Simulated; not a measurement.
How long does PBE0 take for C11H14O3S?

C11H14O3S has 29 atoms, and is taken here with a charge of +1 and with spin multiplicity 2. A run at the PBE0-D4/def2-SVP level (284 basis functions) took 80 s, on 4 threads of an AMD EPYC 7R43 (Zen 3). Every run below took under five minutes.

Neighbour distances include: S–O 1.46 to 1.47 Å, C–S 1.78 to 1.85 Å, C–O 1.21 Å, C–C 1.39 to 1.54 Å. Single points, run with an electronic-structure code. Settings: def2-SVP (284 functions); unrestricted; no search from other starts. Hardware for each run: 4 threads of an AMD EPYC 7R43 (Zen 3).

Method   Energy (hartree)  Wall time  Notes
PBE-D4   −1049.57001       36 s       started from an earlier run
PBE0-D4  −1049.61992       80 s

No cost ratio is given, since the runs differ in settings.

The PBE0-D4 run was launched with:
    dft run in.yaml --threads 4 --pin off --events-out ev --progress --plain --max-ram 6963MiB

Times are wall-clock times, each measured once on a host shared with other jobs, which makes it rough. The program was a development build of December 2026, and later builds may differ in speed. Results belong to these settings; their convergence is not shown here.
